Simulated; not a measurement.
# Timings for InGeSiH2: HF and r²SCAN

InGeSiH2 (SMILES [SiH]1=[GeH][In+]1) has 5 atoms, and is taken here with a charge of +1 and with spin multiplicity 3, which need not be its ground state. A run at the r²SCAN-D4/def2-SVP level (86 basis functions) took 11 s, on 1 thread of an Arm Neoverse N1.

Neighbour distances include: In–Ge 3.08 Å, In–Si 3.05 Å, Ge–Si 2.43 Å, Ge–H 1.59 Å. Single points, run with an electronic-structure code. Settings: unrestricted. Each run used 1 thread of an Arm Neoverse N1.

| Method | Basis | Energy (hartree) | Wall time | Notes |
| --- | --- | --- | --- | --- |
| r²SCAN-D4 | def2-SVP (86 functions) | −2557.20267 | 11 s | no search from other starts; core potential |
| HF | STO-3G (56 functions) | −8021.12548 | 11 s |  |

No ratio is drawn from the two times, since the runs differ in settings.

The r²SCAN-D4/def2-SVP run was launched with `dft run input.yaml --threads 1 --pin off --max-ram 2610MiB --events-out events.jsonl --progress --plain --runs-dir runs`.

Times are wall-clock times, each measured once on a shared host, where other jobs can slow it. The program was a development build of December 2026, and later builds may differ in speed. Unless noted, its times include a search for a lower state from other starts. The results hold for the settings shown, and need not be converged.
